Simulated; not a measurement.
How long does r²SCAN take for C3H5Ga?

C3H5Ga (SMILES C=C=[CH][GaH2]) has 9 atoms, and is taken here as neutral and with spin multiplicity 1. A run at the r²SCAN-D4/def2-SVP level (99 basis functions) needed 2.0 s, on 2 threads of an Intel Xeon at 2.7 GHz.

Neighbour distances: Ga–C 2.00 Å, C–C 1.30 Å, Ga–H 1.58 Å, C–H 1.08 to 1.09 Å. Single points, computed with an electronic-structure code. Each one ran with 2 threads of an Intel Xeon at 2.7 GHz.

Method     Basis                    Energy (hartree)  Wall time  Notes
r²SCAN-D4  def2-SVP (99 functions)  −2041.68374       2.0 s      no search from other starts
HF         STO-3G (38 functions)    −2015.87198       0.61 s

No ratio is drawn from the two times, since the runs differ in settings.

The r²SCAN-D4/def2-SVP run was launched with:
    dft run input.yaml --threads 2 --pin off --max-ram 4350MiB --events-out events.jsonl --progress --plain --runs-dir runs

Times are wall-clock times, each measured once on a host shared with other jobs, which makes it rough. The times of the program are those of a development build of December 2026. Unless noted, its times include a search for a lower state from other starts. Results belong to these settings; their convergence is not shown here.
